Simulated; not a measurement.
Timings for C4H8GaN: HF and r²SCAN

C4H8GaN has 14 atoms, and is taken here as neutral and with spin multiplicity 1. A run at the r²SCAN-D4/def2-SVP level (142 basis functions) finished in 2.2 s, on 4 threads of an Arm Neoverse V1. Every run below took under ten seconds.

Neighbour distances include: Ga–N 2.33 Å, Ga–C 2.14 to 2.15 Å, C–N 1.17 Å, C–C 1.41 to 1.53 Å. Single points, computed with an electronic-structure code. Each run used 4 threads of an Arm Neoverse V1.

Method     Basis                     Energy (hartree)  Wall time  Notes
r²SCAN-D4  def2-SVP (142 functions)  −2136.26053       2.2 s      no search from other starts
HF         STO-3G (51 functions)     −2108.84538       0.24 s

No cost ratio is given, since the runs differ in settings.

The r²SCAN-D4/def2-SVP run was launched with:
    dft run input.yaml --threads 4 --pin off --max-ram 7830MiB --events-out events.jsonl --progress --plain --runs-dir runs

Each time is the wall time of a single run on a shared host, where other jobs can slow it. The times of the program are those of a development build of December 2026. Unless noted, its times include a search for a lower state from other starts. Results belong to these settings; their convergence is not shown here.
